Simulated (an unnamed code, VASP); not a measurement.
What PBE and HSE06 cost for CaMg

The system is a crystal of composition CaMg. A run at the HSE06 level (2 atoms, 4×4×3 k mesh) finished in 1.8 min in VASP, with 1 MPI rank on an Intel Xeon Platinum 8559C (Emerald Rapids).

Cell: 2 atoms, space group P-6m2, edges of 3.668, 3.668 and 5.622 Å, angles of 90°, 90° and 120°, 32.76 Å³ per atom. Single points with forces and stress, run with VASP 6.6.1. Settings: plane waves to 520 eV with PAW (Ca_sv, Mg); no spin polarisation.

Method  k mesh  Gap (eV)  Pressure (GPa)  Wall time  Hardware                                                Notes
PBE     6×6×4   none      0.0             12 s       1 MPI rank, AMD EPYC 9R45 (Zen 5)                       also fields on a grid
r²SCAN  7×7×4   none      0.2             87 s       1 MPI rank, AMD EPYC 7R43 (Zen 3)                       also fields on a grid
HSE06   4×4×3   none      0.7             1.8 min    1 MPI rank, Intel Xeon Platinum 8559C (Emerald Rapids)

No ratio to PBE is drawn for r²SCAN or HSE06, since the runs differ in hardware and settings. The times of r²SCAN and HSE06 include a first step with PBE, which took 15 s and 4.6 s.

The starting cell is the same as above. Relaxations of cell and atoms, run with the unnamed code. Settings: no spin polarisation.

Method  Basis        k mesh   Relaxed volume (Å³/atom)  Gap (eV)  Hardware                          Notes
PBEsol  PAW, 520 eV  15×15×8  31.79                     none      1 thread, Arm Neoverse V2         also fields on a grid
r²SCAN  PAW, 500 eV  12×12×6  33.01                     none      2 threads, AMD EPYC 7R43 (Zen 3)

Each step of the HSE06 run was launched with:
    mpirun -np 1 vasp_std > vasp.out

Times are wall-clock times, each measured once on a host shared with other jobs, which makes it rough. The unnamed code was a development build of December 2026. The 4×4×3 mesh is coarse, and a denser one would cost more. Results belong to these settings; their convergence is not shown here.
